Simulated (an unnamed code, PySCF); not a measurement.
C3H11AsSi: ωB97X-D and RPA@PBE

C3H11AsSi (SMILES CC[SiH2][AsH]C) has 16 atoms, and is taken here as neutral and with spin multiplicity 1. A run at the RPA@PBE/aug-cc-pVTZ level (500 basis functions) took 31 s in the unnamed code, on 4 threads of an Arm Neoverse V2.

Neighbour distances include: Si–As 2.34 Å, C–As 1.98 Å, Si–C 1.91 Å, C–C 1.52 Å. Single point, run with the unnamed code. Settings: aug-cc-pVTZ (500 functions). RPA@PBE (17 frozen orbitals) took 31 s on 4 threads of an Arm Neoverse V2. Result: energy −2644.75200 hartree, correlation energy −1.57215 hartree.

Another geometry was used too. Neighbour distances include: Si–As 2.37 Å, C–As 1.98 Å, Si–C 1.89 Å, C–C 1.53 Å. TDDFT calculation with polarisability, run with PySCF 2.14.0 (with in-house routines). Settings: def2-SVPD (210 functions); density fitting; continuum solvent, dichloromethane; ωB97X-D (6 singlets). Result: lowest singlet excitation 5.93 eV, HOMO–LUMO gap 10.47 eV.

The RPA@PBE/aug-cc-pVTZ run was launched with:
    dft run input.yaml --threads 4 --pin off --max-ram 10800MiB --backend cpu --events-out ev --progress --plain --runs-dir out

Each time is the wall time of a single run on a host shared with other jobs, which makes it rough. The times of the unnamed code are those of a development build of December 2026. Unless noted, its times include a search for a lower state from other starts. The results hold for the settings shown, and need not be converged.
